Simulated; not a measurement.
# How long does r²SCAN take for Li3SbS3?

The system is a crystal of composition Li3SbS3. A run at the r²SCAN level (14 atoms, 5×5×5 k mesh) finished in 53 s, on 1 thread of an Intel Xeon 6975P-C (Granite Rapids). Every run below took under a minute.

Cell: 14 atoms, space group R-3, edges of 7.694 Å, angles of 55.3°, 20.47 Å³ per atom. Single points with forces, stress, populations and field gradients, run with an electronic-structure code. Settings: a 5×5×5 k mesh; no spin polarisation. Each run used 1 thread of an Intel Xeon 6975P-C (Granite Rapids).
- PBE (plane waves to 420 eV with PAW): 24 s; gap 2.18 eV, pressure 0.1 GPa, largest force 0.069 eV/Å
- r²SCAN (plane waves to 500 eV with PAW): 53 s; gap 2.45 eV, pressure −0.5 GPa, largest force 0.346 eV/Å

No cost ratio is given, since the runs differ in settings.

The r²SCAN run was launched with `dft run input.yaml --threads 1 --pin off --max-ram 2560MiB --backend cpu --events-out ev --progress --plain --runs-dir out`.

Times are wall-clock times, each measured once on a host shared with other jobs, which makes it rough. The times of the program are those of a development build of December 2026. Gaps are read on the k mesh, which can miss the band edges. Results belong to these settings; their convergence is not shown here.
